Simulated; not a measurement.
# How long does CCSD(T) take for C3H5O?

C3H5O has 9 atoms, and is taken here with a charge of +1 and with spin multiplicity 1. A run at the CCSD(T)/def2-TZVPP level (194 basis functions) finished in 58 s, on 2 threads of an Arm Neoverse V2.

Neighbour distances: C–O 1.34 to 1.52 Å, C–C 1.19 Å, O–H 0.98 Å, C–H 1.07 to 1.09 Å. Single points, run with an electronic-structure code. Settings: def2-TZVPP (194 functions). Each one ran with 2 threads of an Arm Neoverse V2.
- PBE-D4: 1.8 s; energy −191.95537 hartree
- r²SCAN-D4: 3.4 s; energy −192.07625 hartree
- B3LYP-D4: 2.9 s; energy −192.20336 hartree
- PBE0-D4: 2.6 s; energy −191.96499 hartree, HOMO–LUMO gap 7.52 eV
- ωB97M-V: 7.5 s; energy −192.11210 hartree
- CCSD(T) (4 frozen orbitals): 58 s; energy −191.80543 hartree, correlation energy −0.75657 hartree

At the same numerical settings on the same kind of machine, r²SCAN-D4 took about 1.9 times as long as PBE-D4, ωB97M-V about 4.3 times and CCSD(T) about 33 times.

The CCSD(T) run was launched with `dft run in.yaml --threads 2 --pin off --events-out ev --progress --plain --max-ram 4352MiB`.

Each time is the wall time of a single run on a host shared with other jobs, which makes it rough. The program was a development build of December 2026, and later builds may differ in speed. Unless noted, its times include a search for a lower state from other starts. The results hold for the settings shown, and need not be converged.
